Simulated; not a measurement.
# The cost of calculations on Zr27NH3O54

The system is a slab of composition Zr27NH3O54. A run at the HSE06-D3(BJ) level (85 atoms, 1×1×1 k mesh) needed 11 s, on one NVIDIA H100 GPU and 4 threads of an AMD EPYC 7R13 (Zen 3). Every run below took under a minute.

Cell: 85 atoms, edges of 10.798, 10.798 and 22.847 Å, angles of 90°, 90° and 60°. Single points, run with an electronic-structure code. Settings: a 1×1×1 k mesh; no spin polarisation. Each one ran with one NVIDIA H100 GPU and 4 threads of an AMD EPYC 7R13 (Zen 3).

| Method | Basis | Gap (eV) | Largest force (eV/Å) | Wall time | Notes |
| --- | --- | --- | --- | --- | --- |
| PBE | PAW, 420 eV | 3.72 | 0.640 | 2.4 s | also forces |
| r²SCAN | PAW, 500 eV | 4.21 | 0.630 | 3.9 s | also forces |
| HSE06-D3(BJ) | PAW, 420 eV | 5.32 | – | 11 s |  |

No ratio to PBE is drawn for r²SCAN or HSE06-D3(BJ), since the runs differ in settings. The gap is 1.60 eV wider with HSE06-D3(BJ) than with PBE. The forces show that the atoms are well away from equilibrium.

Each time is the wall time of a single run on a host shared with other jobs, which makes it rough. Other jobs may have used the GPU too. The program was a development build of December 2026, and later builds may differ in speed. Gaps lie between the cell's highest filled and lowest empty level on the k mesh. Results belong to these settings; their convergence is not shown here.
